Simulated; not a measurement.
# What PBE and CCSDT(Q) cost for TiOF2

TiOF2 has 4 atoms, and is taken here with a charge of +1 and with spin multiplicity 4, which need not be its ground state. A run at the CCSDT(Q)/def2-SVP level (73 basis functions) needed 2.0 min, on one NVIDIA H100 GPU and 2 threads of an AMD EPYC 7R13 (Zen 3). Every run below took under five minutes.

Neighbour distances: Ti–F 1.77 Å, Ti–O 1.85 Å. Single points, computed with an electronic-structure code. Settings: def2-SVP (73 functions); unrestricted.

| Method | Energy (hartree) | Correlation energy (hartree) | Wall time | Hardware | Notes |
| --- | --- | --- | --- | --- | --- |
| PBE | −1123.21083 | – | 35 s | 1 thread, AMD EPYC 7R13 (Zen 3) |  |
| revPBE | −1123.50979 | – | 36 s | 1 thread, AMD EPYC 7R13 (Zen 3) |  |
| r²SCAN | −1123.54505 | – | 1.9 min | 1 thread, AMD EPYC 7R13 (Zen 3) |  |
| HF | −1121.56436 | – | 7.0 s | 1 thread, AMD EPYC 7R13 (Zen 3) |  |
| B3LYP | −1123.69356 | – | 46 s | 1 thread, AMD EPYC 7R13 (Zen 3) |  |
| PBE0 | −1123.21091 | – | 17 s | 1 thread, AMD EPYC 7R13 (Zen 3) |  |
| ωB97M-V | −1123.54907 | – | 63 s | 1 thread, AMD EPYC 7R13 (Zen 3) |  |
| B2PLYP | −1123.22580 | – | 20 s | 1 thread, AMD EPYC 7R13 (Zen 3) | 12 frozen orbitals |
| RPA@PBE | −1122.38506 | −1.00135 | 36 s | 1 thread, AMD EPYC 7R13 (Zen 3) | 12 frozen orbitals |
| CCSD(T) | −1122.14929 | −0.58493 | 1.8 min | 1 thread, AMD EPYC 7R13 (Zen 3) | 12 frozen orbitals |
| CCSDT(Q) | −1122.15299 | −0.58863 | 2.0 min | 1 × NVIDIA H100 + 2 threads, AMD EPYC 7R13 (Zen 3) | 12 frozen orbitals |

No ratio to PBE is drawn for the higher levels, because of different hardware or searches for a lower state. CCSDT(Q) lies 3.70 millihartree below CCSD(T).

The CCSDT(Q) run was launched with `dft run in.yaml --threads 2 --pin off --events-out ev --progress --plain --max-ram 24576MiB --backend cuda --devices 0, --max-vram 18GiB`.

Times are wall-clock times, each measured once on a host shared with other jobs, which makes it rough. Other jobs may have used the GPU too. The times of the program are those of a development build of December 2026. Unless noted, its times include a search for a lower state from other starts. Results belong to these settings; their convergence is not shown here.
